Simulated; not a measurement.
# The cost of calculations on GeHTeOCl

GeHTeOCl (SMILES [OH][Ge]([Cl])=[Te]) has 5 atoms, and is taken here as neutral and with spin multiplicity 1. A run at the CCSD(T)/def2-SVP level (95 basis functions) took 29 s, on 1 thread of an Intel Xeon at 2.5 GHz (Skylake/Cascade Lake). Every run below took under a minute.

Neighbour distances: Ge–Te 2.35 Å, Ge–Cl 2.16 Å, Ge–O 1.75 Å, O–H 0.97 Å. Single points, computed with an electronic-structure code. Settings: core potential. Each one ran with 1 thread of an Intel Xeon at 2.5 GHz (Skylake/Cascade Lake).
- PBE0 (def2-TZVPD, 208 functions; also forces): 30 s; energy −2880.71857 hartree, HOMO–LUMO gap 4.36 eV, dipole 1.55 D
- MP2 (def2-TZVPP, 185 functions; 19 frozen orbitals): 21 s; energy −2878.58122 hartree, correlation energy −1.12465 hartree
- CCSD(T) (def2-SVP, 95 functions; 19 frozen orbitals): 29 s; energy −2877.60623 hartree, correlation energy −0.68599 hartree

No ratio to PBE0/def2-TZVPD is drawn for MP2/def2-TZVPP or CCSD(T)/def2-SVP, since the runs differ in settings.

Another geometry was used too. Neighbour distances: Ge–Te 2.41 Å, Ge–Cl 2.15 Å, Ge–O 1.75 Å, O–H 0.96 Å. Single point, computed with an electronic-structure code. Settings: def2-SVP (95 functions); no search from other starts; core potential. r²SCAN-D4 took 5.4 s on 1 thread of an Intel Xeon at 2.5 GHz (Skylake/Cascade Lake). Result: energy −2880.70388 hartree.

The CCSD(T)/def2-SVP run was launched with `dft run input.yaml --threads 1 --pin off --max-ram 2610MiB --events-out events.jsonl --progress --plain --runs-dir runs`.

Each time is the wall time of a single run on a host shared with other jobs, which makes it rough. The program was a development build of December 2026, and later builds may differ in speed. Unless noted, its times include a search for a lower state from other starts. The results hold for the settings shown, and need not be converged.
